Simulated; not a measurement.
# Timings for C4CrN4O4: PBE, MP2 and more

C4CrN4O4 has 13 atoms, and is taken here with a charge of −2 and with spin multiplicity 3, which need not be its ground state. A run at the MP2/def2-SVPD level (286 basis functions) took 45 s, on 4 threads of an AMD EPYC 7R43 (Zen 3), building on an earlier run. Every run below took under five minutes.

Neighbour distances: Cr–N 1.99 Å, C–O 1.22 Å, C–N 1.20 Å. Single points, run with an electronic-structure code. Settings: unrestricted; no search from other starts; started from an earlier run. Each run used 4 threads of an AMD EPYC 7R43 (Zen 3).
- PBE-D4 (def2-TZVPD, 504 functions): 3.9 min; energy −1716.38677 hartree
- r²SCAN-D4 (def2-TZVPD, 504 functions): 3.1 min; energy −1716.96196 hartree
- HF (STO-3G, 78 functions): 6.0 s; energy −1692.09682 hartree
- MP2 (def2-SVPD, 286 functions; 17 frozen orbitals): 45 s; energy −1713.82172 hartree, correlation energy −2.22178 hartree

No ratio to PBE-D4/def2-TZVPD is drawn for r²SCAN-D4/def2-TZVPD or MP2/def2-SVPD, because of different settings or a start from an earlier run. The highest filled level lies above zero in at least one run, where the extra charge is then held only by the finite basis. ⟨S²⟩ of the unrestricted determinant reaches 3.08, against 2.00 for a pure spin state.

The MP2/def2-SVPD run was launched with `dft run in.yaml --threads 4 --pin off --events-out ev --progress --plain --max-ram 9574MiB`.

Times are wall-clock times, each measured once on a shared host, where other jobs can slow it. The program was a development build of December 2026, and later builds may differ in speed. The results hold for the settings shown, and need not be converged.
